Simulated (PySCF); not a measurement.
C15H22O3: results and run times by method

C15H22O3 (SMILES CCC(C)c1ccc(OC(=O)OC(C)(C)C)cc1) has 40 atoms, and is taken here as neutral and with spin multiplicity 1. An NMR calculation at the PBE0/pcSseg-2 level (956 basis functions) needed 2.4 min in PySCF, on 4 threads of an Intel Xeon Platinum 8259CL (Cascade Lake). Every run below took under five minutes.

Neighbour distances: C–O 1.20 to 1.46 Å, C–C 1.39 to 1.53 Å, C–H 1.09 to 1.10 Å. NMR calculations, run with PySCF 2.14.0 (with in-house routines). Settings: pcSseg-2 (956 functions); density fitting. Hardware for each run: 4 threads of an Intel Xeon Platinum 8259CL (Cascade Lake).

Method    Mean C shielding (ppm)  Mean H shielding (ppm)  HOMO–LUMO gap (eV)  Wall time
PBE0      97.3                    28.79                   6.43                2.4 min
mPW1PW91  96.6                    28.84                   6.44                2.2 min

No ratio is drawn from the two times, since the runs differ in settings.

Times are wall-clock times, each measured once on a host shared with other jobs, which makes it rough. The results hold for the settings shown, and need not be converged.
